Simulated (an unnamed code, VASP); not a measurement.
# How long does r²SCAN take for TiSn2C3?

The system is a crystal of composition TiSn2C3. A relaxation of cell and atoms at the r²SCAN level (6 atoms, 12×12×12 k mesh) needed 13 min in the unnamed code, on 1 thread of an Intel Xeon Platinum 8259CL (Cascade Lake).

Starting cell: 6 atoms, space group Immm, edges of 3.260, 4.611 and 5.647 Å, angles of 114.1°, 106.8° and 90°, 12.25 Å³ per atom. Relaxation of cell and atoms, computed with the unnamed code. Settings: plane waves to 500 eV with PAW; a 12×12×12 k mesh; no spin polarisation. r²SCAN took 13 min on 1 thread of an Intel Xeon Platinum 8259CL (Cascade Lake). Result: relaxed volume 12.37 Å³/atom, no gap.

Another cell: 6 atoms, space group Immm, edges of 3.234, 4.720 and 5.606 Å, angles of 114.9°, 106.8° and 90°, 12.26 Å³ per atom. Single point with forces and stress, run with VASP 6.6.1. Settings: plane waves to 600 eV with PAW (C, Sn_d, Ti_sv); a 12×12×12 k mesh; no spin polarisation; PBEsol+U (U = 1 eV on Ti). Result: no gap, pressure 0.6 GPa, largest force 0.048 eV/Å.

The r²SCAN run was launched with `dft run input.yaml --threads 1 --pin off --max-ram 2560MiB --backend cpu --events-out ev --progress --plain --runs-dir out`.

Each time is the wall time of a single run on a shared host, where other jobs can slow it. The times of the unnamed code are those of a development build of December 2026. Results belong to these settings; their convergence is not shown here.
